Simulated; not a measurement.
# What BLYP and CCSD(T) cost for C2H10BNSi

C2H10BNSi (SMILES CBC(N)[SiH3]) has 15 atoms, and is taken here as neutral and with spin multiplicity 1. A run at the CCSD(T)/def2-TZVPP level (306 basis functions) needed 16 min, on 4 threads of an Arm Neoverse V2.

Neighbour distances include: Si–C 1.91 Å, C–N 1.45 Å, B–C 1.54 to 1.56 Å, Si–H 1.49 Å. Single points, computed with an electronic-structure code. Hardware for each run: 4 threads of an Arm Neoverse V2.

| Method | Basis | Energy (hartree) | Correlation energy (hartree) | HOMO–LUMO gap (eV) | Dipole (D) | Wall time | Notes |
| --- | --- | --- | --- | --- | --- | --- | --- |
| BLYP-D4 | def2-TZVPP (306 functions) | −451.30950 | – | 3.91 | – | 2.7 s |  |
| revPBE-D4 | def2-TZVPP (306 functions) | −451.30144 | – | 3.91 | – | 2.5 s |  |
| B97M-V | def2-TZVPP (306 functions) | −451.31175 | – | 4.57 | – | 11 s |  |
| r²SCAN-D4 | def2-TZVPP (306 functions) | −451.25433 | – | 4.46 | 1.67 | 6.0 s | also forces |
| HSE06-D4 | def2-TZVPP (306 functions) | −451.04647 | – | 5.39 | – | 3.8 s |  |
| PBE0-D4 | def2-TZVPP (306 functions) | −451.06422 | – | 6.18 | – | 3.6 s |  |
| r²SCANh-D4 | def2-TZVPP (306 functions) | −451.24768 | – | 5.30 | – | 6.0 s |  |
| B2PLYP | def2-TZVPP (306 functions) | −451.10550 | – | – | – | 6.5 s | 9 frozen orbitals |
| MP2 | def2-QZVPP (598 functions) | −450.55172 | −0.85321 | – | – | 29 s | 9 frozen orbitals |
| RPA@PBE | def2-TZVPP (306 functions) | −451.02120 | −1.39627 | – | – | 7.5 s | 9 frozen orbitals |
| CCSD(T) | def2-TZVPP (306 functions) | −450.57676 | −0.89511 | – | – | 16 min | 9 frozen orbitals |

On like hardware and at like settings, B2PLYP/def2-TZVPP took about 2.4 times as long as BLYP-D4/def2-TZVPP, RPA@PBE/def2-TZVPP about 2.8 times and CCSD(T)/def2-TZVPP about 350 times. No ratio to BLYP-D4/def2-TZVPP is drawn for r²SCAN-D4/def2-TZVPP or MP2/def2-QZVPP, since the runs differ in settings.

The CCSD(T)/def2-TZVPP run was launched with `dft run in.yaml --threads 4 --pin off --events-out ev --progress --plain --max-ram 10444MiB`.

Times are wall-clock times, each measured once on a shared host, where other jobs can slow it. The times of the program are those of a development build of December 2026. Unless noted, its times include a search for a lower state from other starts. The results hold for the settings shown, and need not be converged.
